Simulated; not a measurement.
# The cost of calculations on GaPNH2F2

GaPNH2F2 has 7 atoms, and is taken here as neutral and with spin multiplicity 2. A run at the r²SCAN-D4/def2-SVP level (102 basis functions) needed 1.3 s, on 2 threads of an AMD EPYC 9R45 (Zen 5). Every run below took under ten seconds.

Neighbour distances include: Ga–P 2.82 Å, Ga–F 1.81 Å, P–F 1.71 Å, P–N 1.56 Å. Single points, computed with an electronic-structure code. Settings: unrestricted. Hardware for each run: 2 threads of an AMD EPYC 9R45 (Zen 5).

| Method | Basis | Energy (hartree) | Wall time | Notes |
| --- | --- | --- | --- | --- |
| r²SCAN-D4 | def2-SVP (102 functions) | −2521.15745 | 1.3 s | no search from other starts |
| HF | STO-3G (44 functions) | −2488.74432 | 3.6 s |  |

No cost ratio is given, since the runs differ in settings. ⟨S²⟩ of the unrestricted determinant reaches 1.79, against 0.75 for a pure spin state.

The r²SCAN-D4/def2-SVP run was launched with `dft run input.yaml --threads 2 --pin off --max-ram 4350MiB --events-out events.jsonl --progress --plain --runs-dir runs`.

Each time is the wall time of a single run on a host shared with other jobs, which makes it rough. The program was a development build of December 2026, and later builds may differ in speed. Unless noted, its times include a search for a lower state from other starts. The results hold for the settings shown, and need not be converged.
